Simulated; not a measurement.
# How long does HSE06 take for LiC24?

The system is a supercell of composition LiC24. A run at the HSE06 level (25 atoms, 1×1×1 shifted k mesh) took 3.9 s, on one NVIDIA H100 GPU and 4 threads of an AMD EPYC 7R13 (Zen 3).

Cell: 25 atoms, edges of 5.026, 5.026 and 7.539 Å, angles of 60°, 5.39 Å³ per atom. Single points with forces, populations and analysis of states, computed with an electronic-structure code. Settings: a 1×1×1 shifted k mesh; spin-polarised; symmetry off.

| Method | Basis | Gap (eV) | Largest force (eV/Å) | Net moment (μB) | Wall time | Hardware |
| --- | --- | --- | --- | --- | --- | --- |
| r²SCAN | PAW, 500 eV | 0.32 | 0.097 | 1.00 | 9.7 s | 4 threads, AMD EPYC 7R13 (Zen 3) |
| HSE06 | PAW, 420 eV | – | 0.147 | – | 3.9 s | 1 × NVIDIA H100 + 4 threads, AMD EPYC 7R13 (Zen 3) |

No cost ratio is given, since the runs differ in hardware and settings. At one k point in this cell, the results of HSE06 may be off.

The HSE06 run was launched with `dft run in.yaml --threads 4 --pin off --max-ram 42750MiB --runs-dir r --events-out ev --progress --plain --backend cuda --devices 0, --max-vram 37GiB`.

Times are wall-clock times, each measured once on a host shared with other jobs, which makes it rough. Other jobs may have used the GPU too. The times of the program are those of a development build of December 2026. With spin, its times can include a search for a lower state. Gaps lie between the cell's highest filled and lowest empty level on the k mesh. The 1×1×1 mesh is coarse, and a denser one would cost more. Results belong to these settings; their convergence is not shown here.
